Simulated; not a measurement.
# The cost of calculations on C4H3NO

C4H3NO (SMILES N#CCC=C=O) has 9 atoms, and is taken here as neutral and with spin multiplicity 1. A run at the CCSD(T)/def2-SVP level (99 basis functions) took 7.2 s, on 2 threads of an Intel Xeon. Every run below took under ten seconds.

Neighbour distances: C–O 1.17 Å, C–N 1.16 Å, C–C 1.32 to 1.51 Å, C–H 1.09 to 1.10 Å. Single points, computed with an electronic-structure code. Each one ran with 2 threads of an Intel Xeon.

| Method | Basis | Energy (hartree) | Correlation energy (hartree) | Wall time | Notes |
| --- | --- | --- | --- | --- | --- |
| MP2 | def2-TZVPP (228 functions) | −283.62718 | −1.03234 | 4.8 s | 6 frozen orbitals |
| CCSD(T) | def2-SVP (99 functions) | −283.17226 | −0.90735 | 7.2 s | 6 frozen orbitals |

No ratio is drawn from the two times, since the runs differ in settings.

Another geometry was used too. Neighbour distances: C–O 1.16 Å, C–N 1.14 Å, C–C 1.29 to 1.51 Å, C–H 1.08 to 1.09 Å. Single point, computed with an electronic-structure code. Settings: def2-SVP (99 functions); no search from other starts. r²SCAN-D4 took 1.1 s on 2 threads of an Intel Xeon. Result: energy −283.77309 hartree.

The CCSD(T)/def2-SVP run was launched with `dft run input.yaml --threads 2 --pin off --max-ram 4350MiB --events-out events.jsonl --progress --plain --runs-dir runs`.

Times are wall-clock times, each measured once on a host shared with other jobs, which makes it rough. The program was a development build of December 2026, and later builds may differ in speed. Unless noted, its times include a search for a lower state from other starts. The results hold for the settings shown, and need not be converged.
